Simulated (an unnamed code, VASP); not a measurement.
# How long does r²SCAN take for SrLa2S4?

The system is a crystal of composition SrLa2S4. A relaxation of cell and atoms at the r²SCAN+rVV10 level (7 atoms, 6×6×6 k mesh) finished in 2.5 min in the unnamed code, on 4 threads of an Arm Neoverse V1.

Starting cell: 7 atoms, space group I-4, edges of 7.882 Å, angles of 130.1°, 130.1° and 73.2°, 39.92 Å³ per atom. Relaxation of cell and atoms, computed with the unnamed code. Settings: plane waves to 500 eV with PAW; a 6×6×6 k mesh; no spin polarisation. r²SCAN+rVV10 took 2.5 min on 4 threads of an Arm Neoverse V1. Result: relaxed volume 40.26 Å³/atom, gap 3.21 eV.

Starting cell: 7 atoms, space group P1, edges of 7.921, 7.863 and 7.836 Å, angles of 130.1°, 130.5° and 73.4°, 39.43 Å³ per atom. Relaxation of cell and atoms, run with VASP 6.6.1. Settings: plane waves to 500 eV with PAW (La, S, Sr_sv); a 4×4×4 k mesh; no spin polarisation; PBEsol. Result: relaxed volume 39.86 Å³/atom, gap 2.84 eV.

The r²SCAN+rVV10 run was launched with `dft run input.yaml --threads 4 --pin off --max-ram 4608MiB --backend cpu --events-out ev --progress --plain --runs-dir out`.

Each time is the wall time of a single run on a host shared with other jobs, which makes it rough. The unnamed code was a development build of December 2026, and later builds may differ in speed. Gaps are read on the k mesh, which can miss the band edges. The results hold for the settings shown, and need not be converged.
